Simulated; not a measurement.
# C8H4Se: results and run times by method

C8H4Se (SMILES C#Cc1ccc(C#C)[se]1) has 13 atoms, and is taken here as neutral and with spin multiplicity 1. A run at the CCSD(T)/def2-SVP level (164 basis functions) finished in 2.2 min, on 2 threads of an AMD EPYC 7R43 (Zen 3). Every run below took under five minutes.

Neighbour distances: C–Se 1.89 Å, C–C 1.23 to 1.42 Å, C–H 1.08 to 1.10 Å. Single points, run with an electronic-structure code. Hardware for each run: 2 threads of an AMD EPYC 7R43 (Zen 3).
- MP2 (def2-TZVPP, 352 functions; 17 frozen orbitals): 29 s; energy −2706.56649 hartree, correlation energy −1.50663 hartree
- CCSD(T) (def2-SVP, 164 functions; 17 frozen orbitals): 2.2 min; energy −2705.77152 hartree, correlation energy −1.34627 hartree

No ratio is drawn from the two times, since the runs differ in settings.

Another geometry was used too. Neighbour distances: C–Se 1.89 Å, C–C 1.20 to 1.40 Å, C–H 1.05 to 1.08 Å. Single point, run with an electronic-structure code. Settings: def2-SVP (164 functions); no search from other starts. r²SCAN-D4 took 4.2 s on 2 threads of an AMD EPYC 7R43 (Zen 3). Result: energy −2707.95468 hartree, HOMO–LUMO gap 3.14 eV.

The CCSD(T)/def2-SVP run was launched with `dft run input.yaml --threads 2 --pin off --max-ram 5220MiB --events-out events.jsonl --progress --plain --runs-dir runs`.

Times are wall-clock times, each measured once on a host shared with other jobs, which makes it rough. The program was a development build of December 2026, and later builds may differ in speed. Unless noted, its times include a search for a lower state from other starts. Results belong to these settings; their convergence is not shown here.
